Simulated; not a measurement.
# ZnBr2: results and run times by method

ZnBr2 has 3 atoms, and is taken here with a charge of +1 and with spin multiplicity 2. A run at the PBE0-D4/def2-TZVP level (144 basis functions) finished in 19 s, on 4 threads of an Arm Neoverse V2, building on an earlier run. Every run below took under five minutes.

Neighbour distances: Zn–Br 2.22 Å. Single points, run with an electronic-structure code. Settings: def2-TZVP (144 functions); unrestricted; no search from other starts; started from an earlier run. Each run used 4 threads of an Arm Neoverse V2.
- PBE-D4: 9.0 s; energy −6926.41283 hartree
- r²SCAN-D4: 71 s; energy −6927.40200 hartree
- PBE0-D4: 19 s; energy −6926.59759 hartree

No ratio to PBE-D4 is drawn for r²SCAN-D4 or PBE0-D4, because of a start from an earlier run.

The PBE0-D4 run was launched with `dft run in.yaml --threads 4 --pin off --events-out ev --progress --plain --max-ram 3916MiB`.

Times are wall-clock times, each measured once on a shared host, where other jobs can slow it. The program was a development build of December 2026, and later builds may differ in speed. Results belong to these settings; their convergence is not shown here.
